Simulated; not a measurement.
# How long does HSE06 take for VGa15As16?

The system is a supercell of composition VGa15As16 with a charge of +2 per cell. A run at the HSE06 level (32 atoms, 1×1×1 shifted k mesh) finished in 4.4 min, on 8 threads of an Arm Neoverse V1, building on an earlier run.

Cell: 32 atoms, edges of 9.812 Å, angles of 109.5°, 22.72 Å³ per atom. Single points with forces, computed with an electronic-structure code. Settings: a 1×1×1 shifted k mesh; no spin polarisation. Each run used 8 threads of an Arm Neoverse V1.
- PBE (plane waves to 550 eV with PAW (an earlier set)): 21 s; gap 0.73 eV, largest force 0.005 eV/Å
- r²SCAN (plane waves to 500 eV with PAW (an earlier set)): 24 s; gap 0.88 eV, largest force 0.098 eV/Å
- HSE06 (plane waves to 420 eV with PAW (an earlier set); started from an earlier run; also populations and analysis of states): 4.4 min; largest force 0.141 eV/Å

No ratio to PBE is drawn for r²SCAN or HSE06, since the runs differ in settings. At one k point in this cell, the results of HSE06 may be off.

The HSE06 run was launched with `dft run input.yaml --threads 8 --pin off --max-ram 19783MiB --backend cpu --events-out ev --progress --plain --runs-dir out`.

Times are wall-clock times, each measured once on a host shared with other jobs, which makes it rough. The times of the program are those of a development build of December 2026. Gaps lie between the cell's highest filled and lowest empty level on the k mesh. The 1×1×1 mesh is coarse, and a denser one would cost more. The results hold for the settings shown, and need not be converged.
